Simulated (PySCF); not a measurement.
# What PBE and r²SCAN cost for C3H3NdO6

C3H3NdO6 has 13 atoms, and is taken here as neutral and with spin multiplicity 1. A run at the r²SCAN level (174 basis functions) took 15 s in PySCF, on 4 threads of an Arm Neoverse V2, building on an earlier run.

Neighbour distances: Nd–O 2.41 Å, Nd–C 2.76 Å, C–O 1.28 Å, C–H 1.12 Å. Single points with forces, computed with PySCF 2.14.0. Settings: Nd lcecp-1-SVP with ECP49, O def2-SVP, C def2-SVP, H def2-SVP (174 functions); density fitting; 3 f electrons in the core, outside the multiplicity; started from an earlier run. Hardware for each run: 4 threads of an Arm Neoverse V2.
- PBE: 8.8 s; energy −600.69142 hartree, HOMO–LUMO gap 5.13 eV
- revPBE: 8.7 s; energy −601.14301 hartree, HOMO–LUMO gap 5.17 eV
- M06-L: 16 s; energy −601.20291 hartree, HOMO–LUMO gap 5.81 eV
- r²SCAN: 15 s; energy −600.99626 hartree, HOMO–LUMO gap 5.73 eV

No ratio to PBE is drawn for M06-L or r²SCAN, because of a start from an earlier run.

The r²SCAN run was launched with `OMP_NUM_THREADS=4 python run.py`.

Each time is the wall time of a single run on a shared host, where other jobs can slow it. Results belong to these settings; their convergence is not shown here.
